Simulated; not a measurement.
How long does r²SCAN take for BSiSbH4?

BSiSbH4 (SMILES [BH2-]1[Si][SbH2+]1) has 7 atoms, and is taken here as neutral and with spin multiplicity 1. A run at the r²SCAN-D4/def2-SVP level (78 basis functions) finished in 2.0 s, on 1 thread of an Arm Neoverse V2. Every run below took under ten seconds.

Neighbour distances include: Si–Sb 2.84 Å, B–Sb 2.38 Å, B–Si 1.93 Å, Sb–H 1.74 Å. Single points, computed with an electronic-structure code. Each one ran with 1 thread of an Arm Neoverse V2.

Method     Basis                    Energy (hartree)  Wall time  Notes
r²SCAN-D4  def2-SVP (78 functions)  −556.84225        2.0 s      no search from other starts; core potential
HF         STO-3G (45 functions)    −6563.57961       0.40 s

No ratio is drawn from the two times, since the runs differ in settings.

The r²SCAN-D4/def2-SVP run was launched with:
    dft run input.yaml --threads 1 --pin off --max-ram 2610MiB --events-out events.jsonl --progress --plain --runs-dir runs

Each time is the wall time of a single run on a host shared with other jobs, which makes it rough. The program was a development build of December 2026, and later builds may differ in speed. Unless noted, its times include a search for a lower state from other starts. The results hold for the settings shown, and need not be converged.
